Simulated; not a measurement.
# What r²SCAN and CCSD(T) cost for BSnSiH3ClF

BSnSiH3ClF has 8 atoms, and is taken here as neutral and with spin multiplicity 1. A run at the CCSD(T)/def2-SVP level (105 basis functions) finished in 9.6 s, on 2 threads of an Intel Xeon 6975P-C (Granite Rapids). Every run below took under ten seconds.

Neighbour distances include: Sn–Cl 2.44 Å, B–Sn 2.40 Å, Si–F 1.63 Å, B–Si 1.87 Å. Single points, run with an electronic-structure code. Settings: core potential. Each one ran with 2 threads of an Intel Xeon 6975P-C (Granite Rapids).
- PBE0 (def2-TZVPD, 249 functions; also forces): 8.4 s; energy −1090.25506 hartree, HOMO–LUMO gap 3.28 eV, dipole 1.61 D
- MP2 (def2-TZVPP, 238 functions; 16 frozen orbitals): 6.3 s; energy −1088.78222 hartree, correlation energy −0.98232 hartree
- CCSD(T) (def2-SVP, 105 functions; 16 frozen orbitals): 9.6 s; energy −1088.03779 hartree, correlation energy −0.66771 hartree

No ratio to PBE0/def2-TZVPD is drawn for MP2/def2-TZVPP or CCSD(T)/def2-SVP, since the runs differ in settings.

Another geometry was used too. Neighbour distances include: Sn–Cl 2.40 Å, B–Sn 2.51 Å, Si–F 1.64 Å, B–Si 1.89 Å. Single point, run with an electronic-structure code. Settings: def2-SVP (105 functions); no search from other starts; core potential. r²SCAN-D4 took 1.8 s on 2 threads of an Intel Xeon 6975P-C (Granite Rapids). Result: energy −1090.18616 hartree, HOMO–LUMO gap 1.71 eV.

The CCSD(T)/def2-SVP run was launched with `dft run input.yaml --threads 2 --pin off --max-ram 4350MiB --events-out events.jsonl --progress --plain --runs-dir runs`.

Times are wall-clock times, each measured once on a shared host, where other jobs can slow it. The times of the program are those of a development build of December 2026. Unless noted, its times include a search for a lower state from other starts. The results hold for the settings shown, and need not be converged.
